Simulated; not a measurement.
# C3H6BF at 11 levels of theory: results, times and hardware

C3H6BF (SMILES C=C(C)BF) has 11 atoms, and is taken here as neutral and with spin multiplicity 1. A run at the CCSD(T)/def2-TZVPP level (239 basis functions) finished in 1.8 min, on 4 threads of an Arm Neoverse V1. Every run below took under five minutes.

Neighbour distances include: B–F 1.33 Å, C–C 1.34 to 1.50 Å, B–C 1.55 Å, C–H 1.09 Å. Single points, computed with an electronic-structure code. Each one ran with 4 threads of an Arm Neoverse V1.

| Method | Basis | Energy (hartree) | Correlation energy (hartree) | HOMO–LUMO gap (eV) | Dipole (D) | Wall time | Notes |
| --- | --- | --- | --- | --- | --- | --- | --- |
| BLYP-D4 | def2-TZVPP (239 functions) | −242.68867 | – | 4.44 | – | 1.8 s |  |
| revPBE-D4 | def2-TZVPP (239 functions) | −242.69763 | – | 4.50 | – | 1.8 s |  |
| B97M-V | def2-TZVPP (239 functions) | −242.73467 | – | 4.91 | – | 7.5 s |  |
| r²SCAN-D4 | def2-TZVPP (239 functions) | −242.62189 | – | 4.88 | 1.54 | 3.9 s | also forces |
| HSE06-D4 | def2-TZVPP (239 functions) | −242.46599 | – | 5.74 | – | 2.4 s |  |
| PBE0-D4 | def2-TZVPP (239 functions) | −242.47956 | – | 6.53 | – | 2.1 s |  |
| r²SCANh-D4 | def2-TZVPP (239 functions) | −242.61180 | – | 5.65 | – | 3.9 s |  |
| B2PLYP | def2-TZVPP (239 functions) | −242.56657 | – | – | – | 4.1 s | 5 frozen orbitals |
| MP2 | def2-QZVPP (465 functions) | −242.27572 | −0.90355 | – | – | 18 s | 5 frozen orbitals |
| RPA@PBE | def2-TZVPP (239 functions) | −242.68722 | −1.37667 | – | – | 4.3 s | 5 frozen orbitals |
| CCSD(T) | def2-TZVPP (239 functions) | −242.27456 | −0.91334 | – | – | 1.8 min | 5 frozen orbitals |

With matching settings and hardware, B2PLYP/def2-TZVPP took about 2.3 times as long as BLYP-D4/def2-TZVPP, RPA@PBE/def2-TZVPP about 2.4 times and CCSD(T)/def2-TZVPP about 59 times. No ratio to BLYP-D4/def2-TZVPP is drawn for r²SCAN-D4/def2-TZVPP or MP2/def2-QZVPP, since the runs differ in settings.

The CCSD(T)/def2-TZVPP run was launched with `dft run in.yaml --threads 4 --pin off --events-out ev --progress --plain --max-ram 10444MiB`.

Each time is the wall time of a single run on a shared host, where other jobs can slow it. The program was a development build of December 2026, and later builds may differ in speed. Unless noted, its times include a search for a lower state from other starts. The results hold for the settings shown, and need not be converged.
